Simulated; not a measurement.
# The cost of calculations on Al12P10F6

Al12P10F6 has 28 atoms, and is taken here with a charge of −1 and with spin multiplicity 2. A run at the PBE0-D4/def2-SVP level (480 basis functions) took 15 s, on one NVIDIA H100 GPU and 2 threads of an AMD EPYC 7R13 (Zen 3).

Neighbour distances: Al–P 2.26 to 2.60 Å, Al–Al 2.60 to 2.97 Å, Al–F 1.68 to 1.92 Å. Single points, computed with an electronic-structure code. Settings: def2-SVP (480 functions); unrestricted; no search from other starts; density fitting. Each one ran with one NVIDIA H100 GPU and 2 threads of an AMD EPYC 7R13 (Zen 3).

| Method | Energy (hartree) | Wall time | Notes |
| --- | --- | --- | --- |
| PBE-D4 | −6917.09411 | 12 s | started from an earlier run |
| PBE0-D4 | −6917.64187 | 15 s |  |
| r²SCANh-D4 | −6919.92266 | 16 s | started from an earlier run |

No ratio to PBE-D4 is drawn for PBE0-D4 or r²SCANh-D4, because of different settings or a start from an earlier run.

The PBE0-D4 run was launched with `dft run in.yaml --threads 2 --pin off --events-out ev --progress --plain --max-ram 32768MiB --backend cuda --devices 0, --max-vram 18GiB`.

Each time is the wall time of a single run on a host shared with other jobs, which makes it rough. Other jobs may have used the GPU too. The program was a development build of December 2026, and later builds may differ in speed. Results belong to these settings; their convergence is not shown here.
